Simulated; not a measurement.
# What PBE and HSE06 cost for Ga16SiAs15H

The system is a supercell of composition Ga16SiAs15H with a charge of +1 per cell. A run at the HSE06 level (33 atoms, 1×1×1 shifted k mesh) took 6.7 min, on 8 threads of an Arm Neoverse V2, building on an earlier run. Every run below took under ten minutes.

Cell: 33 atoms, edges of 9.812 Å, angles of 109.5°, 22.04 Å³ per atom. Single points with forces, run with an electronic-structure code. Settings: a 1×1×1 shifted k mesh; spin-polarised; total moment held. Each one ran with 8 threads of an Arm Neoverse V2.
- LDA (plane waves to 420 eV with PAW (an earlier set)): 17 s; gap 0.12 eV, largest force 0.142 eV/Å, net moment 1.00 μB
- PBE (plane waves to 550 eV with PAW (an earlier set)): 27 s; gap 0.15 eV, largest force 0.038 eV/Å, net moment 1.00 μB
- r²SCAN (plane waves to 500 eV with PAW (an earlier set)): 36 s; gap 0.24 eV, largest force 0.179 eV/Å, net moment 1.00 μB
- HSE06 (plane waves to 420 eV with PAW (an earlier set); started from an earlier run; also populations, field gradients and analysis of states): 6.7 min; largest force 0.253 eV/Å

No ratio to PBE is drawn for r²SCAN or HSE06, since the runs differ in settings. At one k point in this cell, the results of HSE06 may be off.

The HSE06 run was launched with `dft run input.yaml --threads 8 --pin off --max-ram 19783MiB --backend cpu --events-out ev --progress --plain --runs-dir out`.

Each time is the wall time of a single run on a host shared with other jobs, which makes it rough. The times of the program are those of a development build of December 2026. With spin, its times can include a search for a lower state. Gaps lie between the cell's highest filled and lowest empty level on the k mesh. The 1×1×1 mesh is coarse, and a denser one would cost more. The results hold for the settings shown, and need not be converged.
